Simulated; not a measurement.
The cost of calculations on C4H4BrFO

C4H4BrFO (SMILES CC(=O)C=C(F)Br) has 11 atoms, and is taken here as neutral and with spin multiplicity 1. A run at the CCSD(T)/def2-SVP level (136 basis functions) needed 39 s, on 4 threads of an Arm Neoverse V1. Every run below took under a minute.

Neighbour distances include: C–Br 1.86 Å, C–F 1.32 Å, C–O 1.21 Å, C–C 1.34 to 1.51 Å. Single points, computed with an electronic-structure code. Each run used 4 threads of an Arm Neoverse V1.

Method   Basis                       Energy (hartree)  Correlation energy (hartree)  Wall time  Notes
MP2      def2-TZVPP (290 functions)  −2902.00512       −1.39292                      13 s       15 frozen orbitals
CCSD(T)  def2-SVP (136 functions)    −2901.09958       −1.19357                      39 s       15 frozen orbitals

No ratio is drawn from the two times, since the runs differ in settings.

Another geometry was used too. Neighbour distances include: C–Br 1.88 Å, C–F 1.33 Å, C–O 1.21 Å, C–C 1.33 to 1.50 Å. Single point, computed with an electronic-structure code. Settings: def2-SVP (136 functions); no search from other starts. r²SCAN-D4 took 2.4 s on 4 threads of an Arm Neoverse V1. Result: energy −2903.28320 hartree.

The CCSD(T)/def2-SVP run was launched with:
    dft run input.yaml --threads 4 --pin off --max-ram 7830MiB --events-out events.jsonl --progress --plain --runs-dir runs

Each time is the wall time of a single run on a host shared with other jobs, which makes it rough. The times of the program are those of a development build of December 2026. Unless noted, its times include a search for a lower state from other starts. Results belong to these settings; their convergence is not shown here.
